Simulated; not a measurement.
# Timings for InSi2H4O: HF and r²SCAN

InSi2H4O has 8 atoms, and is taken here with a charge of +1 and with spin multiplicity 1. A run at the r²SCAN-D4/def2-SVP level (96 basis functions) took 2.2 s, on 1 thread of an Intel Xeon Platinum 8488C (Sapphire Rapids). Every run below took under ten seconds.

Neighbour distances: In–Si 2.93 Å, Si–O 1.57 to 1.71 Å, In–H 1.97 Å, Si–H 1.46 Å. Single points, run with an electronic-structure code. Hardware for each run: 1 thread of an Intel Xeon Platinum 8488C (Sapphire Rapids).

| Method | Basis | Energy (hartree) | HOMO–LUMO gap (eV) | Wall time | Notes |
| --- | --- | --- | --- | --- | --- |
| r²SCAN-D4 | def2-SVP (96 functions) | −846.24337 | 2.05 | 2.2 s | no search from other starts; core potential |
| HF | STO-3G (54 functions) | −6330.11096 | – | 0.79 s |  |

No cost ratio is given, since the runs differ in settings.

The r²SCAN-D4/def2-SVP run was launched with `dft run input.yaml --threads 1 --pin off --max-ram 2610MiB --events-out events.jsonl --progress --plain --runs-dir runs`.

Times are wall-clock times, each measured once on a shared host, where other jobs can slow it. The times of the program are those of a development build of December 2026. Unless noted, its times include a search for a lower state from other starts. Results belong to these settings; their convergence is not shown here.
